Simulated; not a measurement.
# C3H9NbO3S at 3 levels of theory: results, times and hardware

C3H9NbO3S has 17 atoms, and is taken here as neutral and with spin multiplicity 3, which need not be its ground state. A run at the PBE0-D4/def2-TZVP level (317 basis functions) needed 13 s, on one NVIDIA H100 GPU and 2 threads of an AMD EPYC 7R13 (Zen 3). Every run below took under a minute.

Neighbour distances: Nb–S 2.18 Å, Nb–O 1.89 Å, C–O 1.40 Å, C–H 1.11 Å. Single points, computed with an electronic-structure code. Settings: def2-TZVP (317 functions); unrestricted; no search from other starts; core potential. Each run used one NVIDIA H100 GPU and 2 threads of an AMD EPYC 7R13 (Zen 3).

| Method | Energy (hartree) | Wall time | Notes |
| --- | --- | --- | --- |
| PBE-D4 | −800.26990 | 7.0 s | started from an earlier run |
| r²SCAN-D4 | −800.62935 | 13 s | started from an earlier run |
| PBE0-D4 | −800.27186 | 13 s |  |

No ratio to PBE-D4 is drawn for r²SCAN-D4 or PBE0-D4, because of different settings or a start from an earlier run.

The PBE0-D4 run was launched with `dft run in.yaml --threads 2 --pin off --events-out ev --progress --plain --max-ram 32768MiB --backend cuda --devices 0, --max-vram 18GiB`.

Times are wall-clock times, each measured once on a shared host, where other jobs can slow it. Other jobs may have used the GPU too. The program was a development build of December 2026, and later builds may differ in speed. The results hold for the settings shown, and need not be converged.
